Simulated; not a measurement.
# CH7ClSn2 at 4 levels of theory: results, times and hardware

CH7ClSn2 (SMILES [CH3][SnH2][SnH2][Cl]) has 11 atoms, and is taken here as neutral and with spin multiplicity 1. A run at the CCSD(T)/def2-SVP level (119 basis functions) took 28 s, on 2 threads of an Arm Neoverse V1. Every run below took under a minute.

Neighbour distances include: Sn–Sn 2.78 Å, Sn–Cl 2.38 Å, Sn–C 2.15 Å, Sn–H 1.72 Å. Single points, run with an electronic-structure code. Settings: core potential. Hardware for each run: 2 threads of an Arm Neoverse V1.
- PBE0 (def2-TZVPD, 258 functions; also forces): 17 s; energy −930.98884 hartree, HOMO–LUMO gap 6.35 eV, dipole 2.73 D
- MP2 (def2-TZVPP, 271 functions; 14 frozen orbitals): 11 s; energy −929.24632 hartree, correlation energy −1.03486 hartree
- CCSD(T) (def2-SVP, 119 functions; 14 frozen orbitals): 28 s; energy −928.57627 hartree, correlation energy −0.58678 hartree

No ratio to PBE0/def2-TZVPD is drawn for MP2/def2-TZVPP or CCSD(T)/def2-SVP, since the runs differ in settings.

Another geometry was used too. Neighbour distances include: Sn–Sn 2.77 Å, Sn–Cl 2.30 Å, Sn–C 2.17 Å, Sn–H 1.69 to 1.72 Å. Single point, run with an electronic-structure code. Settings: def2-SVP (119 functions); no search from other starts; core potential. r²SCAN-D4 took 2.8 s on 2 threads of an Arm Neoverse V1. Result: energy −931.05915 hartree.

The CCSD(T)/def2-SVP run was launched with `dft run input.yaml --threads 2 --pin off --max-ram 4350MiB --events-out events.jsonl --progress --plain --runs-dir runs`.

Times are wall-clock times, each measured once on a host shared with other jobs, which makes it rough. The times of the program are those of a development build of December 2026. Unless noted, its times include a search for a lower state from other starts. Results belong to these settings; their convergence is not shown here.
